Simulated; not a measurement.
# Rb3Cl4: results and run times by method

Rb3Cl4 has 7 atoms, and is taken here as neutral and with spin multiplicity 2. A run at the CCSD(T)/def2-SVP level (144 basis functions) needed 95 s, on 4 threads of an Intel Xeon Platinum 8488C (Sapphire Rapids), building on an earlier run.

Neighbour distances: Rb–Rb 4.40 Å, Rb–Cl 2.96 to 3.55 Å. Single points, run with an electronic-structure code. Settings: unrestricted; no search from other starts. Each run used 4 threads of an Intel Xeon Platinum 8488C (Sapphire Rapids).

| Method | Basis | Energy (hartree) | Correlation energy (hartree) | Dipole (D) | Wall time | Notes |
| --- | --- | --- | --- | --- | --- | --- |
| LDA | def2-TZVP (247 functions) | −1907.23054 | – | – | 7.5 s | core potential; started from an earlier run |
| PBE-D4 | def2-TZVP (247 functions) | −1912.71035 | – | 9.09 | 17 s | core potential; started from an earlier run; also forces |
| r²SCAN-D4 | def2-TZVP (247 functions) | −1913.39583 | – | – | 14 s | core potential; started from an earlier run |
| HF | STO-3G (102 functions) | −10541.76417 | – | – | 1.6 s |  |
| HSE06-D4 | def2-TZVP (247 functions) | −1912.82166 | – | – | 12 s | core potential; started from an earlier run |
| PBE0-D4 | def2-TZVP (247 functions) | −1912.85705 | – | – | 16 s | core potential; started from an earlier run |
| MP2 | def2-TZVP (247 functions) | −1910.75842 | −0.98080 | – | 9.0 s | 20 frozen orbitals; core potential; started from an earlier run |
| CCSD(T) | def2-SVP (144 functions) | −1909.94416 | −0.77501 | – | 95 s | 20 frozen orbitals; core potential; started from an earlier run |

No ratio to PBE-D4/def2-TZVP is drawn for the higher levels, since the runs differ in settings.

The CCSD(T)/def2-SVP run was launched with `dft run in.yaml --threads 4 --pin off --events-out ev --progress --plain --max-ram 4787MiB`.

Each time is the wall time of a single run on a host shared with other jobs, which makes it rough. The program was a development build of December 2026, and later builds may differ in speed. The results hold for the settings shown, and need not be converged.
